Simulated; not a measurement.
MgGa35N36H at 3 levels of theory: results, times and hardware

The system is a supercell of composition MgGa35N36H with a charge of +1 per cell. A run at the HSE06 level (73 atoms, 1×1×1 shifted k mesh) took 68 s, on one NVIDIA H100 GPU and 4 threads of an AMD EPYC 7R13 (Zen 3), building on an earlier run. Every run below took under five minutes.

Cell: 73 atoms, edges of 9.656, 9.656 and 10.487 Å, angles of 90°, 90° and 120°, 11.60 Å³ per atom. Single points with forces, computed with an electronic-structure code. Settings: spin-polarised; total moment held. Hardware for each run: one NVIDIA H100 GPU and 4 threads of an AMD EPYC 7R13 (Zen 3).

Method  Basis                         k mesh         Gap (eV)  Largest force (eV/Å)  Net moment (μB)  Wall time  Notes
PBE     PAW (an earlier set), 420 eV  2×2×2 shifted  none      0.197                 1.00             18 s       started from an earlier run; also populations, field gradients and analysis of states
r²SCAN  PAW (an earlier set), 500 eV  2×2×2 shifted  none      0.479                 1.00             9.7 s
HSE06   PAW (an earlier set), 420 eV  1×1×1 shifted  0.40      0.399                 1.00             68 s       started from an earlier run; also populations, field gradients and analysis of states

No ratio to PBE is drawn for r²SCAN or HSE06, since the runs differ in settings. At one k point in this cell, the results of HSE06 may be off.

Each time is the wall time of a single run on a shared host, where other jobs can slow it. Other jobs may have used the GPU too. The times of the program are those of a development build of December 2026. With spin, its times can include a search for a lower state. Gaps lie between the cell's highest filled and lowest empty level on the k mesh. The 1×1×1 mesh is coarse, and a denser one would cost more. The results hold for the settings shown, and need not be converged.
